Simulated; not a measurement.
# How long does RPA@PBE take for TiTe2?

TiTe2 has 3 atoms, and is taken here as neutral and with spin multiplicity 1. A run at the RPA@PBE/def2-TZVP level (145 basis functions) finished in 3.7 s, on 4 threads of an Arm Neoverse V2, building on an earlier run.

Neighbour distances: Ti–Te 2.40 Å. Single points, computed with an electronic-structure code. Settings: no search from other starts. Each run used 4 threads of an Arm Neoverse V2.

| Method | Basis | Energy (hartree) | Correlation energy (hartree) | HOMO–LUMO gap (eV) | Wall time | Notes |
| --- | --- | --- | --- | --- | --- | --- |
| PBE-D4 | def2-TZVP (145 functions) | −1385.34671 | – | 0.86 | 1.5 s | core potential; started from an earlier run |
| B97M-V | def2-TZVP (145 functions) | −1385.31143 | – | 1.22 | 6.5 s | core potential; started from an earlier run |
| r²SCAN-D4 | def2-TZVP (145 functions) | −1385.74379 | – | 1.18 | 3.4 s | core potential; started from an earlier run |
| HF | STO-3G (72 functions) | −13934.06495 | – | 7.40 | 0.70 s |  |
| HSE06-D4 | def2-TZVP (145 functions) | −1385.35998 | – | 2.05 | 2.3 s | core potential; started from an earlier run |
| PBE0-D4 | def2-TZVP (145 functions) | −1385.37034 | – | 2.80 | 2.2 s | core potential; started from an earlier run |
| r²SCAN0-D4 | def2-TZVP (145 functions) | −1385.63748 | – | 3.01 | 4.1 s | core potential; started from an earlier run |
| B2PLYP | def2-TZVP (145 functions) | −1385.05285 | – | – | 4.1 s | 13 frozen orbitals; core potential; started from an earlier run |
| MP2 | def2-TZVP (145 functions) | −1383.72422 | −1.32259 | – | 11 s | 13 frozen orbitals; core potential; started from an earlier run |
| RPA@PBE | def2-TZVP (145 functions) | −1384.06171 | −1.74546 | – | 3.7 s | 13 frozen orbitals; core potential; started from an earlier run |

No ratio to PBE-D4/def2-TZVP is drawn for the higher levels, because of a start from an earlier run.

The RPA@PBE/def2-TZVP run was launched with `dft run in.yaml --threads 4 --pin off --events-out ev --progress --plain --max-ram 3916MiB`.

Times are wall-clock times, each measured once on a host shared with other jobs, which makes it rough. The program was a development build of December 2026, and later builds may differ in speed. The results hold for the settings shown, and need not be converged.
